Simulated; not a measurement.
# C5H7BrSi at 2 levels of theory: results, times and hardware

C5H7BrSi (SMILES [SiH3]C1=CC=CC1Br) has 14 atoms, and is taken here as neutral and with spin multiplicity 1. A run at the r²SCAN-D4/def2-SVP level (155 basis functions) took 1.8 s, on 2 threads of an AMD EPYC 9R45 (Zen 5). Every run below took under ten seconds.

Neighbour distances include: C–Br 1.96 Å, Si–C 1.88 Å, C–C 1.34 to 1.50 Å, Si–H 1.46 to 1.47 Å. Single points, run with an electronic-structure code. Each run used 2 threads of an AMD EPYC 9R45 (Zen 5).

| Method | Basis | Energy (hartree) | HOMO–LUMO gap (eV) | Wall time | Notes |
| --- | --- | --- | --- | --- | --- |
| r²SCAN-D4 | def2-SVP (155 functions) | −3057.65386 | 3.30 | 1.8 s | no search from other starts |
| HF | STO-3G (59 functions) | −3021.32933 | – | 0.30 s |  |

No cost ratio is given, since the runs differ in settings.

The r²SCAN-D4/def2-SVP run was launched with `dft run input.yaml --threads 2 --pin off --max-ram 5220MiB --events-out events.jsonl --progress --plain --runs-dir runs`.

Times are wall-clock times, each measured once on a host shared with other jobs, which makes it rough. The program was a development build of December 2026, and later builds may differ in speed. Unless noted, its times include a search for a lower state from other starts. The results hold for the settings shown, and need not be converged.
